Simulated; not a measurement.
# C2H8O2Si3: results and run times by method

C2H8O2Si3 (SMILES O=C[SiH](C=O)[SiH2][SiH3]) has 15 atoms, and is taken here as neutral and with spin multiplicity 1. A run at the CCSD(T)/def2-SVP level (150 basis functions) needed 53 s, on 2 threads of an Arm Neoverse V2. Every run below took under a minute.

Neighbour distances include: Si–Si 2.35 to 2.36 Å, Si–C 1.93 to 1.94 Å, C–O 1.21 Å, Si–H 1.49 Å. Single points, computed with an electronic-structure code. Each run used 2 threads of an Arm Neoverse V2.
- MP2 (def2-TZVPP, 362 functions; 19 frozen orbitals): 24 s; energy −1098.12760 hartree, correlation energy −1.13825 hartree
- CCSD(T) (def2-SVP, 150 functions; 19 frozen orbitals): 53 s; energy −1097.43331 hartree, correlation energy −1.02418 hartree

No ratio is drawn from the two times, since the runs differ in settings.

Another geometry was used too. Neighbour distances include: Si–Si 2.32 to 2.33 Å, Si–C 1.92 Å, C–O 1.21 Å, Si–H 1.46 to 1.48 Å. Single point, computed with an electronic-structure code. Settings: def2-SVP (150 functions); no search from other starts. r²SCAN-D4 took 4.2 s on 2 threads of an Arm Neoverse V2. Result: energy −1099.24102 hartree, HOMO–LUMO gap 2.65 eV.

The CCSD(T)/def2-SVP run was launched with `dft run input.yaml --threads 2 --pin off --max-ram 5220MiB --events-out events.jsonl --progress --plain --runs-dir runs`.

Times are wall-clock times, each measured once on a host shared with other jobs, which makes it rough. The program was a development build of December 2026, and later builds may differ in speed. Unless noted, its times include a search for a lower state from other starts. Results belong to these settings; their convergence is not shown here.
